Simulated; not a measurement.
# What r²SCAN and HSE06 cost for Ga32As31Cl

The system is a supercell of composition Ga32As31Cl with a charge of −1 per cell. A run at the HSE06 level (64 atoms, 1×1×1 shifted k mesh) needed 2.9 min, on one NVIDIA H100 GPU and 4 threads of an AMD EPYC 7R13 (Zen 3).

Cell: 64 atoms, edges of 11.320 Å, angles of 90°, 22.67 Å³ per atom. Single points with forces, populations and analysis of states, run with an electronic-structure code. Settings: a 1×1×1 shifted k mesh; spin-polarised; symmetry off. Hardware for each run: one NVIDIA H100 GPU and 4 threads of an AMD EPYC 7R13 (Zen 3).

| Method | Basis | Gap (eV) | Largest force (eV/Å) | Net moment (μB) | Wall time |
| --- | --- | --- | --- | --- | --- |
| r²SCAN | PAW, 500 eV | 0.10 | 0.066 | 0.99 | 27 s |
| HSE06 | PAW, 420 eV | – | 0.084 | – | 2.9 min |

No cost ratio is given, since the runs differ in settings. At one k point in this cell, the results of HSE06 may be off.

The HSE06 run was launched with `dft run in.yaml --threads 4 --pin off --max-ram 61750MiB --runs-dir r --events-out ev --progress --plain --backend cuda --devices 0, --max-vram 37GiB`.

Times are wall-clock times, each measured once on a host shared with other jobs, which makes it rough. Other jobs may have used the GPU too. The program was a development build of December 2026, and later builds may differ in speed. With spin, its times can include a search for a lower state. Gaps lie between the cell's highest filled and lowest empty level on the k mesh. Results belong to these settings; their convergence is not shown here.
